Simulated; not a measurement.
# What PBE and MP2 cost for C6H6Ag

C6H6Ag has 13 atoms, and is taken here with a charge of +1 and with spin multiplicity 1. A geometry optimisation at the MP2/def2-TZVP level (262 basis functions) needed 93 s, on 4 threads of an Intel Xeon 6975P-C (Granite Rapids). Every run below took under five minutes.

Neighbour distances at the start: Ag–C 2.32 Å, C–C 1.39 to 1.40 Å, C–H 1.08 to 1.09 Å. Geometry optimisations, run with an electronic-structure code. Settings: def2-TZVP (262 functions); core potential. Each one ran with 4 threads of an Intel Xeon 6975P-C (Granite Rapids).
- PBE: 22 s; energy −378.78140 hartree
- B3LYP-D3(BJ): 35 s; energy −379.16331 hartree
- ωB97X-V: 70 s; energy −378.98912 hartree
- MP2 (6 frozen orbitals): 93 s; energy −378.09383 hartree, correlation energy −1.39823 hartree

No ratio to PBE is drawn for B3LYP-D3(BJ), ωB97X-V or MP2, because of possibly different numbers of steps.

The MP2 run was launched with `dft run input.yaml --threads 4 --pin off --max-ram 14336MiB --backend cpu --events-out ev --progress --plain --runs-dir out`.

Times are wall-clock times, each measured once on a shared host, where other jobs can slow it. The program was a development build of December 2026, and later builds may differ in speed. Unless noted, its times include a search for a lower state from other starts. Results belong to these settings; their convergence is not shown here.
